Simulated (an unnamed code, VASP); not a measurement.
# AmN at 4 levels of theory: results, times and hardware

The system is a crystal of composition AmN. A run at the HSE06 level (2 atoms, 8×8×8 k mesh) took 1.7 min in the unnamed code, on 2 threads of an Intel Xeon Platinum 8488C (Sapphire Rapids), building on an earlier run.

Cell: 2 atoms, space group Pm-3m, edges of 3.098 Å, angles of 90°, 14.87 Å³ per atom. Single points with forces, stress and populations, computed with the unnamed code. Settings: plane waves to 420 eV with PAW. Each one ran with 2 threads of an Intel Xeon Platinum 8488C (Sapphire Rapids).

| Method | k mesh | Gap (eV) | Pressure (GPa) | Net moment (μB) | Wall time | Notes |
| --- | --- | --- | --- | --- | --- | --- |
| PBE+U | 10×10×10 | none | −9.8 | – | 3.0 s | U = 4 eV on Am; no spin polarisation |
| HSE06 | 8×8×8 | none | −8.4 | 6.00 | 1.7 min | spin-polarised; started from an earlier run; also fields on a grid |

No ratio is drawn from the two times, since the runs differ in settings.

Another cell: 2 atoms, space group Pm-3m, edges of 3.041 Å, angles of 90°, 14.07 Å³ per atom. Single points, run with VASP 6.6.1.

| Method | Basis | k mesh | Gap (eV) | Pressure (GPa) | Net moment (μB) | Hardware | Notes |
| --- | --- | --- | --- | --- | --- | --- | --- |
| PBEsol | PAW (Am, N), 600 eV | 10×10×10 | none | −9.3 | 6.00 | 1 MPI rank, Intel Xeon Platinum 8559C (Emerald Rapids) | spin-polarised; also populations |
| r²SCAN | PAW (Am, N), 800 eV | 12×12×12 | none | −18.3 | – | 1 MPI rank, Intel Xeon Platinum 8488C (Sapphire Rapids) | no spin polarisation; also fields on a grid |

The HSE06 run was launched with `dft run input.yaml --threads 2 --pin off --max-ram 3072MiB --backend cpu --events-out ev --progress --plain --runs-dir out`.

Times are wall-clock times, each measured once on a host shared with other jobs, which makes it rough. The unnamed code was a development build of December 2026, and later builds may differ in speed. With spin, its times can include a search for a lower state. Some runs may not have reached the lowest state. The results hold for the settings shown, and need not be converged.
